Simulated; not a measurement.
# Timings for Si11AsH22: PBE, HSE06 and more

Si11AsH22 has 34 atoms, and is taken here with a charge of +1 and with spin multiplicity 1. A run at the HSE06-D4/def2-TZVP level (587 basis functions) finished in 6.0 s, on one NVIDIA H100 GPU and 2 threads of an AMD EPYC 7R13 (Zen 3), building on an earlier run.

Neighbour distances: Si–As 2.38 Å, Si–Si 2.34 to 2.35 Å, As–H 1.56 Å, Si–H 1.50 Å. Single points, computed with an electronic-structure code. Settings: def2-TZVP (587 functions); no search from other starts; density fitting. Hardware for each run: one NVIDIA H100 GPU and 2 threads of an AMD EPYC 7R13 (Zen 3).

| Method | Energy (hartree) | HOMO–LUMO gap (eV) | Wall time | Notes |
| --- | --- | --- | --- | --- |
| PBE-D4 | −5431.43374 | 0.98 | 5.5 s | started from an earlier run |
| HSE06-D4 | −5431.74695 | 1.85 | 6.0 s | started from an earlier run |
| PBE0-D4 | −5431.82145 | 2.59 | 5.5 s |  |

No ratio to PBE-D4 is drawn for HSE06-D4 or PBE0-D4, because of different settings or a start from an earlier run.

The HSE06-D4 run was launched with `dft run in.yaml --threads 2 --pin off --events-out ev --progress --plain --max-ram 22528MiB --backend cuda --devices 0, --max-vram 18GiB`.

Each time is the wall time of a single run on a host shared with other jobs, which makes it rough. Other jobs may have used the GPU too. The times of the program are those of a development build of December 2026. The results hold for the settings shown, and need not be converged.
